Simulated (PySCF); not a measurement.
# Timings for C3H6F2Si: PBE, B3LYP and more

C3H6F2Si (SMILES FC(F)C1C[SiH2]1) has 12 atoms, and is taken here as neutral and with spin multiplicity 1. An NMR calculation at the B3LYP/pcSseg-1 level (139 basis functions) finished in 7.1 s in PySCF, on 1 thread of an Intel Xeon 6975P-C (Granite Rapids).

Neighbour distances include: Si–C 1.86 to 1.87 Å, C–F 1.35 to 1.36 Å, C–C 1.49 to 1.54 Å, Si–H 1.48 Å. NMR calculations, run with PySCF 2.14.0 (with in-house routines). Settings: pcSseg-1 (139 functions); density fitting. Each run used 1 thread of an Intel Xeon 6975P-C (Granite Rapids).
- BLYP: 11 s; mean C shielding 130.2 ppm, mean H shielding 28.95 ppm, HOMO–LUMO gap 5.44 eV
- PBE: 11 s; mean C shielding 135.4 ppm, mean H shielding 28.74 ppm, HOMO–LUMO gap 5.47 eV
- B3LYP: 7.1 s; mean C shielding 136.5 ppm, mean H shielding 29.02 ppm, HOMO–LUMO gap 7.02 eV
- B97-2: 7.3 s; mean C shielding 142.3 ppm, mean H shielding 29.00 ppm, HOMO–LUMO gap 7.18 eV
- PBE0: 7.1 s; mean C shielding 142.7 ppm, mean H shielding 28.87 ppm, HOMO–LUMO gap 7.44 eV

On like hardware and at like settings, PBE0 took about 0.66 times as long as PBE. A ratio under one can come from fewer iterations or a quieter host.

Each time is the wall time of a single run on a host shared with other jobs, which makes it rough. The results hold for the settings shown, and need not be converged.
